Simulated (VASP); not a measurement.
# Timings for Ni8Al8N: PBE and r²SCAN

The system is a supercell of composition Ni8Al8N. A run at the r²SCAN level (17 atoms, 3×3×3 k mesh) finished in 16 min in VASP, with 1 MPI rank on an Intel Xeon.

Cell: 17 atoms, edges of 5.784 Å, angles of 90°, 11.38 Å³ per atom. Single points with forces and stress, run with VASP 6.6.1. Settings: no spin polarisation.
- PBE (plane waves to 520 eV with PAW (Al, N, Ni); 6×6×6 mesh): 35 min with 1 MPI rank on an AMD EPYC (Zen 5); no gap, pressure 9.8 GPa, largest force 0.146 eV/Å
- r²SCAN (plane waves to 580 eV with PAW (Al, N, Ni); 3×3×3 mesh): 16 min with 1 MPI rank on an Intel Xeon; no gap, pressure 4.4 GPa, largest force 0.142 eV/Å

No cost ratio is given, since the runs differ in hardware and settings. The time of r²SCAN includes a first step with PBE, which took 5.3 min.

Each step of the r²SCAN run was launched with `mpirun -np 1 vasp_std > vasp.out`.

Each time is the wall time of a single run on a host shared with other jobs, which makes it rough. Results belong to these settings; their convergence is not shown here.
